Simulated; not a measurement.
CHOSSn: results and run times by method

CHOSSn (SMILES S=[C][O][SnH]) has 5 atoms, and is taken here as neutral and with spin multiplicity 2. A run at the r²SCAN-D4/def2-SVP level (77 basis functions) took 11 s, on 1 thread of an AMD EPYC (Zen 3).

Neighbour distances: Sn–O 2.24 Å, C–S 1.54 Å, C–O 1.19 Å, Sn–H 1.82 Å. Single points, computed with an electronic-structure code. Settings: unrestricted. Each one ran with 1 thread of an AMD EPYC (Zen 3).

Method     Basis                    Energy (hartree)  Wall time  Notes
r²SCAN-D4  def2-SVP (77 functions)  −726.17557        11 s       no search from other starts; core potential
HF         STO-3G (47 functions)    −6468.19516       6.3 s

No cost ratio is given, since the runs differ in settings.

The r²SCAN-D4/def2-SVP run was launched with:
    dft run input.yaml --threads 1 --pin off --max-ram 2610MiB --events-out events.jsonl --progress --plain --runs-dir runs

Each time is the wall time of a single run on a host shared with other jobs, which makes it rough. The times of the program are those of a development build of December 2026. Unless noted, its times include a search for a lower state from other starts. Results belong to these settings; their convergence is not shown here.
